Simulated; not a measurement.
# How long does PBE0 take for C12H10N2O2Ta?

C12H10N2O2Ta has 27 atoms, and is taken here with a charge of −1 and with spin multiplicity 3, which need not be its ground state. A run at the PBE0-D4/def2-TZVP level (596 basis functions) needed 9.0 s, on one NVIDIA H100 GPU and 2 threads of an AMD EPYC 7R13 (Zen 3). Every run below took under ten seconds.

Neighbour distances include: Ta–N 2.05 Å, Ta–C 2.39 to 2.50 Å, C–O 1.19 Å, C–N 1.21 Å. Single points, computed with an electronic-structure code. Settings: def2-TZVP (596 functions); unrestricted; no search from other starts; density fitting; core potential. Hardware for each run: one NVIDIA H100 GPU and 2 threads of an AMD EPYC 7R13 (Zen 3).
- PBE-D4 (started from an earlier run): 7.0 s; energy −779.88292 hartree
- BHLYP-D4 (started from an earlier run): 7.0 s; energy −780.13086 hartree
- PBE0-D4: 9.0 s; energy −779.85503 hartree

No ratio to PBE-D4 is drawn for BHLYP-D4 or PBE0-D4, because of different settings or a start from an earlier run. The highest filled level lies above zero in at least one run, where the extra charge is then held only by the finite basis.

The PBE0-D4 run was launched with `dft run in.yaml --threads 2 --pin off --events-out ev --progress --plain --max-ram 22528MiB --backend cuda --devices 0, --max-vram 18GiB`.

Times are wall-clock times, each measured once on a shared host, where other jobs can slow it. Other jobs may have used the GPU too. The program was a development build of December 2026, and later builds may differ in speed. Results belong to these settings; their convergence is not shown here.
